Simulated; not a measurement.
# ZrCl at 13 levels of theory: results, times and hardware

ZrCl has 2 atoms, and is taken here with a charge of +1 and with spin multiplicity 1. A run at the CCSDT(Q)/def2-TZVPP level (98 basis functions) took 18 s, on one NVIDIA H100 GPU and 2 threads of an AMD EPYC 7R13 (Zen 3). Every run below took under a minute.

Neighbour distances: Zr–Cl 2.25 Å. The geometry need not be a minimum. Single points, run with an electronic-structure code. Settings: core potential.

| Method | Basis | Energy (hartree) | Correlation energy (hartree) | Wall time | Hardware | Notes |
| --- | --- | --- | --- | --- | --- | --- |
| PBE | def2-TZVPP (98 functions) | −506.79980 | – | 31 s | 1 thread, AMD EPYC 7R13 (Zen 3) | unrestricted |
| revPBE | def2-TZVPP (98 functions) | −506.93774 | – | 31 s | 1 thread, AMD EPYC 7R13 (Zen 3) | unrestricted |
| r²SCAN | def2-TZVPP (98 functions) | −506.97092 | – | 58 s | 1 thread, AMD EPYC 7R13 (Zen 3) | unrestricted; also forces |
| HF | def2-TZVPP (98 functions) | −505.82711 | – | 12 s | 1 thread, AMD EPYC 7R13 (Zen 3) | unrestricted |
| B3LYP | def2-TZVPP (98 functions) | −507.00809 | – | 34 s | 1 thread, AMD EPYC 7R13 (Zen 3) | unrestricted |
| BHLYP | def2-TZVPP (98 functions) | −506.89697 | – | 15 s | 1 thread, AMD EPYC 7R13 (Zen 3) | unrestricted |
| ωB97M-V | def2-TZVPP (98 functions) | −506.87055 | – | 42 s | 1 thread, AMD EPYC 7R13 (Zen 3) | unrestricted; also forces |
| B2PLYP | def2-TZVPP (98 functions) | −506.69471 | – | 19 s | 1 thread, AMD EPYC 7R13 (Zen 3) | 9 frozen orbitals; unrestricted |
| RPA@PBE | def2-TZVPP (98 functions) | −506.21830 | −0.42545 | 37 s | 1 thread, AMD EPYC 7R13 (Zen 3) | 9 frozen orbitals; unrestricted |
| SC-NEVPT2(2,2) | def2-TZVPP (98 functions) | −506.04244 | – | 13 s | 1 × NVIDIA H100 + 2 threads, AMD EPYC 7R13 (Zen 3) | frozen core |
| CCSD(T) | def2-TZVPP (98 functions) | −506.08216 | −0.30673 | 22 s | 1 thread, AMD EPYC 7R13 (Zen 3) | 9 frozen orbitals; also forces |
| CCSD(T) | def2-QZVPP (151 functions) | −506.11877 | −0.32850 | 14 s | 1 × NVIDIA H100 + 2 threads, AMD EPYC 7R13 (Zen 3) | 9 frozen orbitals |

No ratio to PBE/def2-TZVPP is drawn for the higher levels, because of different hardware or settings or searches for a lower state. ⟨S²⟩ of the unrestricted determinant reaches 1.00, against 0.00 for a pure spin state.

Another geometry was used too. Neighbour distances: Zr–Cl 2.02 Å. The geometry need not be a minimum. Single points, run with an electronic-structure code. Settings: def2-TZVPP (98 functions); core potential.

| Method | Energy (hartree) | Correlation energy (hartree) | Wall time | Hardware | Notes |
| --- | --- | --- | --- | --- | --- |
| PBE | −506.77867 | – | 26 s | 1 thread, AMD EPYC 7R13 (Zen 3) | unrestricted |
| CCSDT(Q) | −506.05635 | −0.30564 | 18 s | 1 × NVIDIA H100 + 2 threads, AMD EPYC 7R13 (Zen 3) | 9 frozen orbitals |

No ratio is drawn from the two times, since the runs differ in hardware and settings. ⟨S²⟩ of the unrestricted determinant reaches 0.98, against 0.00 for a pure spin state.

Another geometry was used too. Neighbour distances: Zr–Cl 2.23 Å. Single points, computed with an electronic-structure code. Settings: core potential.

| Method | Basis | Energy (hartree) | Correlation energy (hartree) | Wall time | Hardware | Notes |
| --- | --- | --- | --- | --- | --- | --- |
| PBE | def2-TZVPP (98 functions) | −506.79998 | – | 31 s | 1 thread, AMD EPYC 7R13 (Zen 3) | unrestricted |
| MP2 | def2-SVPD (61 functions) | −505.93246 | −0.31067 | 2.3 s | 1 thread, Arm Neoverse V1 | 5 frozen orbitals |

No ratio is drawn from the two times, since the runs differ in hardware and settings. ⟨S²⟩ of the unrestricted determinant reaches 1.00, against 0.00 for a pure spin state.

The CCSDT(Q)/def2-TZVPP run was launched with `dft run in.yaml --threads 2 --pin off --events-out ev --progress --plain --max-ram 24576MiB --backend cuda --devices 0, --max-vram 18GiB`.

Times are wall-clock times, each measured once on a shared host, where other jobs can slow it. Other jobs may have used the GPU too. The program was a development build of December 2026, and later builds may differ in speed. Unless noted, its times include a search for a lower state from other starts. Results belong to these settings; their convergence is not shown here.
